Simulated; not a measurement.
# AlSiNHCl at 2 levels of theory: results, times and hardware

AlSiNHCl (SMILES [Si]=[N][AlH][Cl]) has 5 atoms, and is taken here as neutral and with spin multiplicity 3, which need not be its ground state. A run at the PBE0/def2-TZVPD level (178 basis functions) needed 14 s, on 2 threads of an Intel Xeon 6975P-C (Granite Rapids). Every run below took under a minute.

Neighbour distances: Al–Cl 2.12 Å, Si–N 1.58 Å, Al–N 1.77 Å, Al–H 1.56 Å. Single point, computed with an electronic-structure code. Settings: def2-TZVPD (178 functions); unrestricted. PBE0 took 14 s on 2 threads of an Intel Xeon 6975P-C (Granite Rapids). Result: energy −1047.02262 hartree.

Another geometry was used too. Neighbour distances: Al–Cl 2.04 Å, Si–N 1.61 Å, Al–N 1.77 Å, Al–H 1.53 Å. Single point, run with an electronic-structure code. Settings: def2-SVP (73 functions); unrestricted; no search from other starts. r²SCAN-D4 took 1.9 s on 2 threads of an Intel Xeon 6975P-C (Granite Rapids). Result: energy −1046.95547 hartree.

The PBE0/def2-TZVPD run was launched with `dft run input.yaml --threads 2 --pin off --max-ram 4350MiB --events-out events.jsonl --progress --plain --runs-dir runs`.

Times are wall-clock times, each measured once on a shared host, where other jobs can slow it. The times of the program are those of a development build of December 2026. Unless noted, its times include a search for a lower state from other starts. Results belong to these settings; their convergence is not shown here.
